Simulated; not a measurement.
CH6B2S: results and run times by method

CH6B2S (SMILES BSBC) has 10 atoms, and is taken here as neutral and with spin multiplicity 3, which need not be its ground state. A run at the r²SCANh/aug-cc-pVTZ level (326 basis functions) took 23 s, on 2 threads of an Intel Xeon Platinum 8581C (Emerald Rapids).

Neighbour distances: B–S 1.79 to 1.81 Å, B–C 1.55 Å, C–H 1.09 to 1.10 Å, B–H 1.19 Å. Single point with forces, computed with an electronic-structure code. Settings: def2-mTZVPP (114 functions); unrestricted. ωB97X took 25 s on 2 threads of an Intel Xeon Platinum 8581C (Emerald Rapids). Result: energy −489.45902 hartree, dipole 3.20 D.

Another geometry was used too. Neighbour distances: B–S 1.54 to 1.65 Å, B–C 1.96 Å, C–H 1.09 to 1.22 Å, B–H 1.08 to 1.44 Å. The geometry need not be a minimum. Single point with forces, computed with an electronic-structure code. Settings: aug-cc-pVTZ (326 functions); unrestricted. r²SCANh took 23 s on 2 threads of an Intel Xeon Platinum 8581C (Emerald Rapids). Result: energy −489.31571 hartree, dipole 3.52 D.

The r²SCANh/aug-cc-pVTZ run was launched with:
    dft run in.yaml --threads 2 --pin off --events-out ev --progress --plain --max-ram 4352MiB

Each time is the wall time of a single run on a host shared with other jobs, which makes it rough. The times of the program are those of a development build of December 2026. Unless noted, its times include a search for a lower state from other starts. The results hold for the settings shown, and need not be converged.
